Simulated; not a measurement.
# How long does r²SCAN take for SnGeSiH4?

SnGeSiH4 (SMILES [SiH2]=[SnH][GeH]) has 7 atoms, and is taken here as neutral and with spin multiplicity 1. A run at the r²SCAN-D4/def2-SVP level (96 basis functions) needed 2.3 s, on 2 threads of an Intel Xeon Platinum 8259CL (Cascade Lake).

Neighbour distances include: Sn–Ge 2.77 Å, Sn–Si 2.48 Å, Sn–H 1.78 Å, Ge–H 1.65 Å. Single points, run with an electronic-structure code. Each one ran with 2 threads of an Intel Xeon Platinum 8259CL (Cascade Lake).

| Method | Basis | Energy (hartree) | HOMO–LUMO gap (eV) | Wall time | Notes |
| --- | --- | --- | --- | --- | --- |
| r²SCAN-D4 | def2-SVP (96 functions) | −2582.81931 | 1.50 | 2.3 s | no search from other starts; core potential |
| HF | STO-3G (58 functions) | −8302.82477 | – | 0.99 s |  |

No ratio is drawn from the two times, since the runs differ in settings.

The r²SCAN-D4/def2-SVP run was launched with `dft run input.yaml --threads 2 --pin off --max-ram 4350MiB --events-out events.jsonl --progress --plain --runs-dir runs`.

Times are wall-clock times, each measured once on a shared host, where other jobs can slow it. The times of the program are those of a development build of December 2026. Unless noted, its times include a search for a lower state from other starts. Results belong to these settings; their convergence is not shown here.
